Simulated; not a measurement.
C8H18F2Sn: results and run times by method

C8H18F2Sn (SMILES C[C](C)(C)[Sn]([F])([F])[C](C)(C)C) has 29 atoms, and is taken here as neutral and with spin multiplicity 1. A run at the CCSD(T)/def2-TZVPP level (612 basis functions) finished in 1.7 min, on one NVIDIA H100 GPU and 11 threads of an AMD EPYC 7R13 (Zen 3). Every run below took under five minutes.

Neighbour distances: Sn–F 1.94 Å, Sn–C 2.16 Å, C–C 1.52 Å, C–H 1.09 to 1.10 Å. Single points, computed with an electronic-structure code. Settings: core potential. Each run used one NVIDIA H100 GPU and 11 threads of an AMD EPYC 7R13 (Zen 3).

Method     Basis                        Energy (hartree)  Correlation energy (hartree)  HOMO–LUMO gap (eV)  Dipole (D)  Wall time  Notes
BLYP-D4    def2-TZVPP (612 functions)   −729.76085        –                             4.51                –           4.3 s
revPBE-D4  def2-TZVPP (612 functions)   −729.92076        –                             4.64                –           3.6 s
B97M-V     def2-TZVPP (612 functions)   −729.91841        –                             4.96                –           6.5 s
r²SCAN-D4  def2-TZVPP (612 functions)   −729.78360        –                             4.99                4.17        4.8 s      also forces
BHLYP-D4   def2-TZVPP (612 functions)   −729.64976        –                             8.52                –           3.2 s
HSE06-D4   def2-TZVPP (612 functions)   −729.38474        –                             5.82                –           3.9 s
PBE0-D4    def2-TZVPP (612 functions)   −729.41638        –                             6.58                –           4.7 s
B2PLYP     def2-TZVPP (612 functions)   −729.35032        –                             –                   –           5.5 s      14 frozen orbitals
MP2        def2-QZVPP (1192 functions)  −728.56055        −2.60744                      –                   –           9.0 s      14 frozen orbitals
RPA@PBE    def2-TZVPP (612 functions)   −729.38207        −3.58679                      –                   –           7.0 s      14 frozen orbitals
CCSD(T)    def2-TZVPP (612 functions)   −728.34124        −2.41507                      –                   –           1.7 min    14 frozen orbitals

No ratio to BLYP-D4/def2-TZVPP is drawn for the higher levels, because of different settings or a GPU on a shared host.

The CCSD(T)/def2-TZVPP run was launched with:
    dft run in.yaml --threads 11 --pin off --events-out ev --progress --plain --max-ram 174080MiB --backend cuda --devices 0, --max-vram 75GiB

Each time is the wall time of a single run on a shared host, where other jobs can slow it. The times of the program are those of a development build of December 2026. Unless noted, its times include a search for a lower state from other starts. The results hold for the settings shown, and need not be converged.
